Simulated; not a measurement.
# How long does CCSD(T) take for C5H9FSi2?

C5H9FSi2 (SMILES C=C[SiH2]C#C[SiH](C)F) has 17 atoms, and is taken here as neutral and with spin multiplicity 1. A run at the CCSD(T)/def2-SVP level (165 basis functions) needed 54 s, on 4 threads of an Arm Neoverse V1.

Neighbour distances include: Si–F 1.63 Å, Si–C 1.83 to 1.87 Å, C–C 1.23 to 1.34 Å, Si–H 1.48 to 1.49 Å. Single points, computed with an electronic-structure code. Each one ran with 4 threads of an Arm Neoverse V1.

| Method | Basis | Energy (hartree) | Correlation energy (hartree) | Wall time | Notes |
| --- | --- | --- | --- | --- | --- |
| MP2 | def2-TZVPP (396 functions) | −873.34023 | −1.28128 | 16 s | 16 frozen orbitals |
| CCSD(T) | def2-SVP (165 functions) | −872.64030 | −1.13917 | 54 s | 16 frozen orbitals |

No ratio is drawn from the two times, since the runs differ in settings.

Another geometry was used too. Neighbour distances include: Si–F 1.62 Å, Si–C 1.85 to 1.89 Å, C–C 1.21 to 1.32 Å, Si–H 1.46 to 1.47 Å. Single point, computed with an electronic-structure code. Settings: def2-SVP (165 functions); no search from other starts. r²SCAN-D4 took 2.2 s on 4 threads of an Arm Neoverse V1. Result: energy −874.15571 hartree.

The CCSD(T)/def2-SVP run was launched with `dft run input.yaml --threads 4 --pin off --max-ram 7830MiB --events-out events.jsonl --progress --plain --runs-dir runs`.

Each time is the wall time of a single run on a host shared with other jobs, which makes it rough. The times of the program are those of a development build of December 2026. Unless noted, its times include a search for a lower state from other starts. The results hold for the settings shown, and need not be converged.
